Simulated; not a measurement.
# C2H6OSn at 8 levels of theory: results, times and hardware

C2H6OSn has 10 atoms, and is taken here with a charge of +1 and with spin multiplicity 2. A run at the CCSD(T)/def2-TZVPP level (227 basis functions) finished in 6.5 s, on one NVIDIA H100 GPU and 2 threads of an AMD EPYC 7R13 (Zen 3). Every run below took under a minute.

Neighbour distances: Sn–O 1.98 Å, Sn–C 2.20 Å, C–O 1.40 Å, C–H 1.09 to 1.10 Å. Single points, computed with an electronic-structure code. Settings: unrestricted; core potential.

| Method | Basis | Energy (hartree) | Correlation energy (hartree) | Wall time | Hardware | Notes |
| --- | --- | --- | --- | --- | --- | --- |
| PBE-D4 | def2-TZVPP (227 functions) | −368.92039 | – | 12 s | 2 threads, AMD EPYC 7R13 (Zen 3) |  |
| r²SCAN-D4 | def2-TZVPP (227 functions) | −369.10054 | – | 16 s | 2 threads, AMD EPYC 7R13 (Zen 3) |  |
| B3LYP-D4 | def2-TZVPP (227 functions) | −369.19677 | – | 17 s | 2 threads, AMD EPYC 7R13 (Zen 3) |  |
| PBE0-D4 | def2-TZVPP (227 functions) | −368.93343 | – | 11 s | 2 threads, AMD EPYC 7R13 (Zen 3) |  |
| ωB97M-V | def2-TZVPP (227 functions) | −368.97910 | – | 30 s | 2 threads, AMD EPYC 7R13 (Zen 3) |  |
| B2PLYP | def2-TZVPP (227 functions) | −368.77161 | – | 24 s | 2 threads, AMD EPYC 7R13 (Zen 3) | 7 frozen orbitals |
| MP2 | def2-QZVPP (433 functions) | −368.35770 | −1.12096 | 12 s | 1 × NVIDIA H100 + 2 threads, AMD EPYC 7R13 (Zen 3) | 7 frozen orbitals |
| CCSD(T) | def2-TZVPP (227 functions) | −368.15323 | −0.92645 | 6.5 s | 1 × NVIDIA H100 + 2 threads, AMD EPYC 7R13 (Zen 3) | 7 frozen orbitals |

No ratio to PBE-D4/def2-TZVPP is drawn for the higher levels, because of different hardware or settings or searches for a lower state.

The CCSD(T)/def2-TZVPP run was launched with `dft run in.yaml --threads 2 --pin off --events-out ev --progress --plain --max-ram 22528MiB --backend cuda --devices 0, --max-vram 18GiB`.

Each time is the wall time of a single run on a host shared with other jobs, which makes it rough. Other jobs may have used the GPU too. The times of the program are those of a development build of December 2026. Unless noted, its times include a search for a lower state from other starts. Results belong to these settings; their convergence is not shown here.
